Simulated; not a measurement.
# What PBE and CCSD(T) cost for HO2

HO2 has 3 atoms, and is taken here as neutral and with spin multiplicity 4, which need not be its ground state. A run at the CCSD(T)/def2-TZVPP level (76 basis functions) needed 21 s, on 1 thread of an AMD EPYC 7R13 (Zen 3). Every run below took under five minutes.

Neighbour distances: O–O 1.31 Å, O–H 0.97 Å. Single points, run with an electronic-structure code.

| Method | Basis | Energy (hartree) | Correlation energy (hartree) | Wall time | Hardware | Notes |
| --- | --- | --- | --- | --- | --- | --- |
| BLYP | def2-QZVPP (144 functions) | −150.75936 | – | 5.0 s | 1 thread, Arm Neoverse V1 | unrestricted |
| PBE | def2-QZVPP (144 functions) | −150.62106 | – | 3.5 s | 1 thread, Arm Neoverse V1 | unrestricted |
| B97M-V | def2-QZVPP (144 functions) | −150.70807 | – | 17 s | 1 thread, Arm Neoverse V1 | unrestricted |
| r²SCAN | def2-QZVPP (144 functions) | −150.69579 | – | 6.5 s | 1 thread, Arm Neoverse V1 | unrestricted |
| HF | def2-QZVPP (144 functions) | −150.02344 | – | 5.5 s | 1 thread, Arm Neoverse V1 | unrestricted |
| B3LYP | def2-QZVPP (144 functions) | −150.76008 | – | 2.4 s | 1 thread, Arm Neoverse V1 | unrestricted |
| PBE0 | def2-QZVPP (144 functions) | −150.59945 | – | 3.2 s | 1 thread, Arm Neoverse V1 | unrestricted |
| ωB97M-V | def2-QZVPP (144 functions) | −150.70555 | – | 8.5 s | 1 thread, Arm Neoverse V1 | unrestricted |
| B2PLYP | def2-QZVPP (144 functions) | −150.66637 | – | 7.5 s | 1 thread, Arm Neoverse V1 | 2 frozen orbitals; unrestricted |
| RPA@PBE | cc-pVDZ (33 functions) | −150.47541 | −0.56223 | 0.85 s | 1 thread, AMD EPYC 7R13 (Zen 3) | 2 frozen orbitals; unrestricted |
| CCSD(T) | def2-TZVPP (76 functions) | −150.48008 | −0.46833 | 21 s | 1 thread, AMD EPYC 7R13 (Zen 3) | 2 frozen orbitals; unrestricted |
| CCSDT(Q) | cc-pVDZ (33 functions) | −150.32135 | −0.39413 | 18 s | 1 thread, AMD EPYC 7R13 (Zen 3) | 2 frozen orbitals; restricted open-shell |
| CCSDTQ | cc-pVDZ (33 functions) | −150.32109 | −0.39387 | 1.9 min | 1 × NVIDIA H100 + 2 threads, AMD EPYC 7R13 (Zen 3) | 2 frozen orbitals; restricted open-shell |

No ratio to PBE/def2-QZVPP is drawn for the higher levels, because of different hardware or settings or searches for a lower state. Some correlated runs don't start from the lowest Hartree–Fock determinant. The T1 diagnostic reaches 0.092, so coupled cluster is less dependable here than usual.

The CCSD(T)/def2-TZVPP run was launched with `dft run in.yaml --threads 1 --pin off --events-out ev --progress --plain --max-ram 4096MiB --backend cpu`.

Times are wall-clock times, each measured once on a host shared with other jobs, which makes it rough. Other jobs may have used the GPU too. The times of the program are those of a development build of December 2026. Unless noted, its times include a search for a lower state from other starts. The results hold for the settings shown, and need not be converged.
